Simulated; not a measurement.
# The cost of calculations on CoH8O4F2

CoH8O4F2 has 15 atoms, and is taken here with a charge of +1 and with spin multiplicity 5, which need not be its ground state. A run at the PBE0-D4/def2-TZVP level (279 basis functions) needed 40 s, on 4 threads of an Arm Neoverse V1. Every run below took under a minute.

Neighbour distances: Co–F 1.97 Å, Co–O 2.15 to 2.18 Å, O–H 0.97 to 1.00 Å. Single points, run with an electronic-structure code. Settings: def2-TZVP (279 functions); unrestricted; no search from other starts. Each run used 4 threads of an Arm Neoverse V1.

| Method | Energy (hartree) | Wall time | Notes |
| --- | --- | --- | --- |
| PBE-D4 | −1887.48755 | 9.5 s | started from an earlier run |
| r²SCAN-D4 | −1887.99034 | 39 s | started from an earlier run |
| PBE0-D4 | −1887.46526 | 40 s |  |

No ratio to PBE-D4 is drawn for r²SCAN-D4 or PBE0-D4, because of different settings or a start from an earlier run.

The PBE0-D4 run was launched with `dft run in.yaml --threads 4 --pin off --events-out ev --progress --plain --max-ram 8704MiB`.

Each time is the wall time of a single run on a host shared with other jobs, which makes it rough. The program was a development build of December 2026, and later builds may differ in speed. Results belong to these settings; their convergence is not shown here.
